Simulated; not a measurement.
# The cost of calculations on LiBa32O32

The system is a supercell of composition LiBa32O32 with a charge of +1 per cell. A run at the HSE06 level (65 atoms, 1×1×1 shifted k mesh) took 36 s, on one NVIDIA GB300 GPU and 8 threads of an Arm Neoverse V2. Every run below took under a minute.

Cell: 65 atoms, edges of 10.981 Å, angles of 90°, 20.37 Å³ per atom. Single point with forces, populations and analysis of states, run with an electronic-structure code. Settings: plane waves to 420 eV with PAW; a 1×1×1 shifted k mesh; no spin polarisation; symmetry off. HSE06 took 36 s on one NVIDIA GB300 GPU and 8 threads of an Arm Neoverse V2. Result: gap 3.93 eV, largest force 0.037 eV/Å.

Starting cell: 65 atoms, edges of 10.981 Å, angles of 90°, 20.37 Å³ per atom. Its atoms' positions may differ from those above. Relaxation of the atoms, run with an electronic-structure code. Further output: populations. Settings: plane waves to 420 eV with PAW; a 1×1×1 shifted k mesh; no spin polarisation; symmetry off. PBEsol took 8.1 s on one NVIDIA GB300 GPU and 8 threads of an Arm Neoverse V2. Result: gap 2.51 eV.

The HSE06 run was launched with `dft run in.yaml --threads 8 --pin off --max-ram 118750MiB --runs-dir r --events-out ev --progress --plain --backend cuda --devices 0,`.

Times are wall-clock times, each measured once on a host shared with other jobs, which makes it rough. Other jobs may have used the GPU too. The program was a development build of December 2026, and later builds may differ in speed. Gaps lie between the cell's highest filled and lowest empty level on the k mesh. Results belong to these settings; their convergence is not shown here.
